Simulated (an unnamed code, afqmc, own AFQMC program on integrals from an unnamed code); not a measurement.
# TaCl: results and run times by method

TaCl has 2 atoms, and is taken here with a charge of +1 and with spin multiplicity 8, which need not be its ground state. A run at the CCSD(T)/def2-QZVPP level (151 basis functions) finished in 69 s in the unnamed code, on one NVIDIA H100 GPU and 2 threads of an AMD EPYC 7R13 (Zen 3).

Neighbour distances: Ta–Cl 2.88 Å. Single points, run with the unnamed code. Settings: unrestricted; core potential.

| Method | Basis | Energy (hartree) | Correlation energy (hartree) | Wall time | Hardware | Notes |
| --- | --- | --- | --- | --- | --- | --- |
| LDA | def2-SVP (50 functions) | −514.66436 | – | 6.5 s | 1 thread, Arm Neoverse V2 |  |
| PBE | def2-SVP (50 functions) | −516.15011 | – | 16 s | 1 thread, Arm Neoverse V2 |  |
| r²SCAN | def2-SVP (50 functions) | −516.31651 | – | 62 s | 1 thread, Arm Neoverse V2 |  |
| HF | def2-SVP (50 functions) | −515.13886 | – | 2.5 s | 1 thread, Arm Neoverse V2 |  |
| B3LYP | def2-SVP (50 functions) | −516.33860 | – | 8.0 s | 1 thread, Arm Neoverse V2 |  |
| PBE0 | def2-SVP (50 functions) | −516.15400 | – | 7.0 s | 1 thread, Arm Neoverse V2 |  |
| ωB97M-V | def2-SVP (50 functions) | −516.19580 | – | 38 s | 1 thread, Arm Neoverse V2 |  |
| B2PLYP | def2-SVP (50 functions) | −515.97441 | – | 24 s | 1 thread, Arm Neoverse V2 | 9 frozen orbitals |
| MP2 | def2-SVP (50 functions) | −515.39523 | −0.25718 | 0.75 s | 1 thread, Arm Neoverse V2 | no frozen orbitals; no search from other starts; density fitting; also forces |
| RPA@PBE | def2-SVP (50 functions) | −515.41954 | −0.29517 | 19 s | 1 thread, Arm Neoverse V2 | 9 frozen orbitals |
| CCSD(T) | def2-SVP (50 functions) | −515.29671 | −0.15785 | 26 s | 1 thread, Arm Neoverse V2 | 9 frozen orbitals |
| CCSD(T) | def2-QZVPP (151 functions) | −515.56809 | −0.23841 | 69 s | 1 × NVIDIA H100 + 2 threads, AMD EPYC 7R13 (Zen 3) | 9 frozen orbitals |
| CCSDT(Q) | def2-SVP (50 functions) | −515.29737 | −0.15850 | 59 s | 1 thread, Arm Neoverse V2 | 9 frozen orbitals |

No ratio to PBE/def2-SVP is drawn for the higher levels, because of different hardware or settings or searches for a lower state. CCSDT(Q)/def2-SVP lies 0.66 millihartree below CCSD(T)/def2-SVP.

The geometry is the same as above. Single point, computed with afqmc (an in-house AFQMC program). Settings: def2-SVP (50 functions); unrestricted; 11 correlated electrons; integrals made beforehand. AFQMC/HF (phaseless, with the HF trial state; statistical error 1.07 millihartree) result: energy −515.28940 hartree.

The CCSD(T)/def2-QZVPP run was launched with `dft run in.yaml --threads 2 --pin off --events-out ev --progress --plain --max-ram 24576MiB --backend cuda --devices 0, --max-vram 18GiB`.

Times are wall-clock times, each measured once on a host shared with other jobs, which makes it rough. Other jobs may have used the GPU too. The unnamed code was a development build of December 2026, and later builds may differ in speed. Unless noted, its times include a search for a lower state from other starts. Results belong to these settings; their convergence is not shown here.
